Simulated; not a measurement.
# BSnPH6: results and run times by method

BSnPH6 (SMILES B[PH2+][SnH2-]) has 9 atoms, and is taken here as neutral and with spin multiplicity 1. A run at the r²SCAN-D4/def2-SVP level (88 basis functions) needed 1.5 s, on 2 threads of an Arm Neoverse V2. Every run below took under ten seconds.

Neighbour distances include: Sn–P 2.62 Å, B–P 1.83 Å, Sn–H 1.77 Å, P–H 1.37 Å. Single points, run with an electronic-structure code. Each one ran with 2 threads of an Arm Neoverse V2.

| Method | Basis | Energy (hartree) | Wall time | Notes |
| --- | --- | --- | --- | --- |
| r²SCAN-D4 | def2-SVP (88 functions) | −583.94396 | 1.5 s | no search from other starts; core potential |
| HF | STO-3G (47 functions) | −6327.99634 | 0.30 s |  |

No cost ratio is given, since the runs differ in settings.

The r²SCAN-D4/def2-SVP run was launched with `dft run input.yaml --threads 2 --pin off --max-ram 4350MiB --events-out events.jsonl --progress --plain --runs-dir runs`.

Each time is the wall time of a single run on a host shared with other jobs, which makes it rough. The program was a development build of December 2026, and later builds may differ in speed. Unless noted, its times include a search for a lower state from other starts. The results hold for the settings shown, and need not be converged.
